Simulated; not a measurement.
# Timings for C2H7NOSi: PBEsol, B3LYP5 and more

C2H7NOSi has 12 atoms, and is taken here with a charge of +1 and with spin multiplicity 2. A run at the B3LYP5/def2-TZVPP level (264 basis functions) took 4.7 s, on 4 threads of an Intel Xeon 6975P-C (Granite Rapids). Every run below took under a minute.

Neighbour distances include: Si–O 1.65 Å, Si–N 1.74 Å, Si–C 1.85 Å, C–N 1.26 Å. Single points, run with an electronic-structure code. Settings: unrestricted. Each run used 4 threads of an Intel Xeon 6975P-C (Granite Rapids).

| Method | Basis | Energy (hartree) | Wall time | Notes |
| --- | --- | --- | --- | --- |
| PBEsol-D3(BJ)-ATM | 6-31G* (88 functions) | −497.83875 | 1.1 s |  |
| B97M-V | 6-31G (63 functions) | −499.36230 | 13 s |  |
| B3LYP5 | def2-TZVPP (264 functions) | −499.56410 | 4.7 s | also forces |

No ratio to PBEsol-D3(BJ)-ATM/6-31G* is drawn for B97M-V/6-31G or B3LYP5/def2-TZVPP, since the runs differ in settings.

The B3LYP5/def2-TZVPP run was launched with `dft run in.yaml --threads 4 --pin off --events-out ev --progress --plain --max-ram 10444MiB`.

Times are wall-clock times, each measured once on a host shared with other jobs, which makes it rough. The program was a development build of December 2026, and later builds may differ in speed. Unless noted, its times include a search for a lower state from other starts. Results belong to these settings; their convergence is not shown here.
